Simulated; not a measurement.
# ZnSiNH4: results and run times by method

ZnSiNH4 has 7 atoms, and is taken here with a charge of +1 and with spin multiplicity 1. A run at the r²SCAN-D4/def2-SVP level (83 basis functions) finished in 2.4 s, on 1 thread of an Intel Xeon Platinum 8259CL (Cascade Lake). Every run below took under ten seconds.

Neighbour distances include: Zn–Si 2.91 Å, Zn–N 1.97 Å, Si–N 1.63 Å, Zn–H 1.46 Å. No bond of normal length joins ZnSiNH2, H and H, which come within 0.85 Å. Single points, computed with an electronic-structure code. Each run used 1 thread of an Intel Xeon Platinum 8259CL (Cascade Lake).

| Method | Basis | Energy (hartree) | HOMO–LUMO gap (eV) | Wall time | Notes |
| --- | --- | --- | --- | --- | --- |
| r²SCAN-D4 | def2-SVP (83 functions) | −2125.26078 | 3.75 | 2.4 s | no search from other starts |
| HF | STO-3G (36 functions) | −2098.65182 | – | 1.4 s |  |

No cost ratio is given, since the runs differ in settings.

The r²SCAN-D4/def2-SVP run was launched with `dft run input.yaml --threads 1 --pin off --max-ram 2610MiB --events-out events.jsonl --progress --plain --runs-dir runs`.

Each time is the wall time of a single run on a host shared with other jobs, which makes it rough. The times of the program are those of a development build of December 2026. Unless noted, its times include a search for a lower state from other starts. Results belong to these settings; their convergence is not shown here.
